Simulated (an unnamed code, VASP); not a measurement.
# How long does HSE06 take for Si23O48?

The system is a supercell of composition Si23O48 with a charge of −4 per cell. A run at the HSE06 level (71 atoms, 1×1×1 shifted k mesh) took 15 s in the unnamed code, on one NVIDIA H100 GPU and 4 threads of an AMD EPYC 7R13 (Zen 3).

Cell: 71 atoms, edges of 8.389, 8.389 and 8.036 Å, angles of 90°, 7.96 Å³ per atom. Single points with forces, populations and analysis of states, run with the unnamed code. Settings: a 1×1×1 shifted k mesh; no spin polarisation; symmetry off. Each run used one NVIDIA H100 GPU and 4 threads of an AMD EPYC 7R13 (Zen 3).

| Method | Basis | Gap (eV) | Largest force (eV/Å) | Wall time |
| --- | --- | --- | --- | --- |
| LDA | PAW, 420 eV | 5.94 | 0.387 | 2.5 s |
| PBE | PAW, 420 eV | 5.98 | 0.128 | 2.8 s |
| r²SCAN | PAW, 500 eV | 6.89 | 0.385 | 3.6 s |
| HSE06 | PAW, 420 eV | 8.07 | 0.559 | 15 s |

No ratio to PBE is drawn for r²SCAN or HSE06, because of different settings or a GPU on a shared host. From PBE to HSE06 the gap goes from 5.98 to 8.07 eV.

Another structure of this composition: 71 atoms, edges of 10.042, 10.042 and 11.019 Å, angles of 90°, 90° and 120°, 13.55 Å³ per atom. Single points with forces and stress, computed with VASP 6.6.1. Settings: a 1×1×1 k mesh; no spin polarisation.

| Method | Basis | Largest force (eV/Å) | Notes |
| --- | --- | --- | --- |
| PBE | PAW (O, Si), 520 eV | 0.172 |  |
| r²SCAN | PAW (O, Si), 580 eV | 0.467 | also fields on a grid |
| HSE06 | PAW (O, Si), 520 eV | 0.717 | PRECFOCK = Fast |

The HSE06 (unnamed code) run was launched with `dft run in.yaml --threads 4 --pin off --max-ram 42750MiB --runs-dir r --events-out ev --progress --plain --backend cuda --devices 0, --max-vram 37GiB`.

Times are wall-clock times, each measured once on a shared host, where other jobs can slow it. Other jobs may have used the GPU too. The unnamed code was a development build of December 2026, and later builds may differ in speed. Gaps lie between the cell's highest filled and lowest empty level on the k mesh. The 1×1×1 mesh is coarse, and a denser one would cost more. The results hold for the settings shown, and need not be converged.
